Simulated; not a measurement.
# Timings for Ti2Cd: PBE and r²SCAN

The system is a crystal of composition Ti2Cd. A relaxation of cell and atoms at the r²SCAN level (6 atoms, 4×4×4 k mesh) took 93 s, on 1 thread of an AMD EPYC 9R45 (Zen 5). Every run below took under five minutes.

Starting cell: 6 atoms, space group Fd-3m, edges of 5.657 Å, angles of 60°, 21.33 Å³ per atom. Relaxations of cell and atoms, run with an electronic-structure code. Settings: a 4×4×4 k mesh; no spin polarisation.

| Method | Basis | Relaxed volume (Å³/atom) | Gap (eV) | Wall time | Hardware |
| --- | --- | --- | --- | --- | --- |
| PBE | PAW, 420 eV | 69.70 | none | 3.2 min | 1 thread, AMD EPYC 7R43 (Zen 3) |
| r²SCAN | PAW, 500 eV | 66.68 | none | 93 s | 1 thread, AMD EPYC 9R45 (Zen 5) |

No ratio is drawn from the two times, since the runs differ in hardware and settings.

The r²SCAN run was launched with `dft run input.yaml --threads 1 --pin off --max-ram 3072MiB --backend cpu --events-out ev --progress --plain --runs-dir out`.

Times are wall-clock times, each measured once on a host shared with other jobs, which makes it rough. The times of the program are those of a development build of December 2026. The results hold for the settings shown, and need not be converged.
